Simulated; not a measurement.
# What LDA and CCSD(T) cost for SiBr2F

SiBr2F (SMILES F[Si](Br)Br) has 4 atoms, and is taken here as neutral and with spin multiplicity 2. A run at the CCSD(T)/def2-TZVPP level (169 basis functions) finished in 3.5 min, on 4 threads of an Arm Neoverse V1. Every run below took under five minutes.

Neighbour distances: Si–Br 2.21 Å, Si–F 1.59 Å. Single points, computed with an electronic-structure code. Settings: unrestricted. Each one ran with 4 threads of an Arm Neoverse V1.

| Method | Basis | Energy (hartree) | Correlation energy (hartree) | Dipole (D) | Wall time | Notes |
| --- | --- | --- | --- | --- | --- | --- |
| LDA | def2-TZVPP (169 functions) | −5528.92406 | – | – | 1.2 s |  |
| revPBE-D4 | def2-TZVPP (169 functions) | −5537.29280 | – | – | 2.2 s |  |
| B97M-V | def2-TZVPP (169 functions) | −5536.78107 | – | – | 8.0 s |  |
| r²SCAN-D4 | def2-TZVPP (169 functions) | −5537.72998 | – | 0.72 | 6.0 s | also forces |
| HSE06-D4 | def2-TZVPP (169 functions) | −5537.01304 | – | – | 4.3 s |  |
| LC-ωPBE | def2-TZVPP (169 functions) | −5536.95675 | – | – | 3.2 s |  |
| PBE0-D4 | def2-TZVPP (169 functions) | −5537.01430 | – | – | 4.1 s |  |
| B2PLYP | def2-TZVPP (169 functions) | −5536.88262 | – | – | 6.0 s | 24 frozen orbitals |
| MP2 | def2-QZVPP (305 functions) | −5535.05937 | −1.55625 | – | 15 s | 24 frozen orbitals |
| RPA@PBE | def2-TZVPP (169 functions) | −5534.66256 | −1.33591 | – | 3.9 s | 24 frozen orbitals |
| CCSD(T) | def2-TZVPP (169 functions) | −5534.32034 | −0.93003 | – | 3.5 min | 24 frozen orbitals |

No ratio to LDA/def2-TZVPP is drawn for the higher levels, because of different settings or searches for a lower state.

The CCSD(T)/def2-TZVPP run was launched with `dft run in.yaml --threads 4 --pin off --events-out ev --progress --plain --max-ram 10444MiB`.

Each time is the wall time of a single run on a shared host, where other jobs can slow it. The program was a development build of December 2026, and later builds may differ in speed. Unless noted, its times include a search for a lower state from other starts. The results hold for the settings shown, and need not be converged.
